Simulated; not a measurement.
# The cost of calculations on C3H2BF

C3H2BF (SMILES C=C=C=BF) has 7 atoms, and is taken here as neutral and with spin multiplicity 3, which need not be its ground state. A run at the PBE0/def2-TZVPD level (206 basis functions) needed 33 s, on 1 thread of an AMD EPYC (Zen 3). Every run below took under a minute.

Neighbour distances: B–F 1.28 Å, C–C 1.29 to 1.31 Å, B–C 1.36 Å, C–H 1.09 Å. Single point, run with an electronic-structure code. Settings: def2-TZVPD (206 functions); unrestricted. PBE0 took 33 s on 1 thread of an AMD EPYC (Zen 3). Result: energy −239.90113 hartree.

Another geometry was used too. Neighbour distances: B–F 1.29 Å, C–C 1.27 to 1.30 Å, B–C 1.36 Å, C–H 1.08 Å. Single point, run with an electronic-structure code. Settings: def2-SVP (80 functions); unrestricted; no search from other starts. r²SCAN-D4 took 8.5 s on 1 thread of an AMD EPYC (Zen 3). Result: energy −239.77280 hartree.

The PBE0/def2-TZVPD run was launched with `dft run input.yaml --threads 1 --pin off --max-ram 2610MiB --events-out events.jsonl --progress --plain --runs-dir runs`.

Times are wall-clock times, each measured once on a shared host, where other jobs can slow it. The times of the program are those of a development build of December 2026. Unless noted, its times include a search for a lower state from other starts. Results belong to these settings; their convergence is not shown here.
